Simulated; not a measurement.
# Timings for CH4ClFOSi: r²SCAN and PBE0

CH4ClFOSi has 9 atoms, and is taken here with a charge of +1 and with spin multiplicity 2. A run at the PBE0-D3(BJ)-ATM/6-31G level (61 basis functions) finished in 3.6 s, on 4 threads of an Arm Neoverse V1. Every run below took under a minute.

Neighbour distances include: Si–Cl 2.05 Å, Si–O 1.64 Å, C–F 1.37 Å, C–O 1.38 Å. Single point, run with an electronic-structure code. Settings: def2-mTZVP (118 functions); unrestricted. r²SCAN-D3(BJ) took 13 s on 4 threads of an Arm Neoverse V1. Result: energy −964.89234 hartree.

Another geometry was used too. Neighbour distances include: Si–Cl 1.92 Å, Si–O 1.99 Å, C–F 1.17 Å, C–O 1.44 Å. The geometry need not be a minimum. Single point with forces, computed with an electronic-structure code. Settings: 6-31G (61 functions); unrestricted. PBE0-D3(BJ)-ATM took 3.6 s on 4 threads of an Arm Neoverse V1. Result: energy −964.15881 hartree.

The PBE0-D3(BJ)-ATM/6-31G run was launched with `dft run in.yaml --threads 4 --pin off --events-out ev --progress --plain --max-ram 10444MiB`.

Each time is the wall time of a single run on a shared host, where other jobs can slow it. The times of the program are those of a development build of December 2026. Unless noted, its times include a search for a lower state from other starts. Results belong to these settings; their convergence is not shown here.
